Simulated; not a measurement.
# Timings for Rb2PdBr6: PBEsol and r²SCAN

The system is a crystal of composition Rb2PdBr6. A relaxation of cell and atoms at the r²SCAN+rVV10 level (9 atoms, 6×6×4 k mesh) took 4.7 min, on 4 threads of an Intel Xeon at 2.5 GHz (Skylake/Cascade Lake). Every run below took under five minutes.

Starting cell: 9 atoms, space group P-3m1, edges of 7.195, 7.195 and 6.631 Å, angles of 90°, 90° and 120°, 33.03 Å³ per atom. Relaxation of cell and atoms, computed with an electronic-structure code. Further output: fields on a grid. Settings: plane waves to 500 eV with PAW; a 6×6×4 k mesh; no spin polarisation. r²SCAN+rVV10 took 4.7 min on 4 threads of an Intel Xeon at 2.5 GHz (Skylake/Cascade Lake). Result: relaxed volume 31.16 Å³/atom, gap 0.78 eV.

Starting cell: 9 atoms, space group P-3m1, edges of 7.557, 7.557 and 5.819 Å, angles of 90°, 90° and 120°, 31.98 Å³ per atom. Relaxation of cell and atoms, computed with an electronic-structure code. Further output: fields on a grid. Settings: plane waves to 420 eV with PAW; a 6×6×4 k mesh; no spin polarisation. PBEsol took 2.6 min on 4 threads of an Intel Xeon at 2.5 GHz (Skylake/Cascade Lake). Result: relaxed volume 33.03 Å³/atom, gap 0.73 eV.

The r²SCAN+rVV10 run was launched with `dft run input.yaml --threads 4 --pin off --max-ram 4608MiB --backend cpu --events-out ev --progress --plain --runs-dir out`.

Each time is the wall time of a single run on a host shared with other jobs, which makes it rough. The times of the program are those of a development build of December 2026. Gaps are read on the k mesh, which can miss the band edges. Results belong to these settings; their convergence is not shown here.
